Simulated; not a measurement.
# C4H7ClOS: results and run times by method

C4H7ClOS (SMILES C=C(Cl)S(=O)CC) has 14 atoms, and is taken here as neutral and with spin multiplicity 1. A run at the r²SCAN-D4/def2-SVP level (141 basis functions) took 2.0 s, on 4 threads of an Arm Neoverse V2. Every run below took under ten seconds.

Neighbour distances include: S–O 1.46 Å, C–Cl 1.72 Å, C–S 1.84 to 1.86 Å, C–C 1.32 to 1.51 Å. Single points, computed with an electronic-structure code. Each one ran with 4 threads of an Arm Neoverse V2.

| Method | Basis | Energy (hartree) | Wall time | Notes |
| --- | --- | --- | --- | --- |
| r²SCAN-D4 | def2-SVP (141 functions) | −1089.55064 | 2.0 s | no search from other starts |
| HF | STO-3G (50 functions) | −1075.07994 | 0.18 s |  |

No cost ratio is given, since the runs differ in settings.

The r²SCAN-D4/def2-SVP run was launched with `dft run input.yaml --threads 4 --pin off --max-ram 7830MiB --events-out events.jsonl --progress --plain --runs-dir runs`.

Times are wall-clock times, each measured once on a host shared with other jobs, which makes it rough. The times of the program are those of a development build of December 2026. Unless noted, its times include a search for a lower state from other starts. The results hold for the settings shown, and need not be converged.
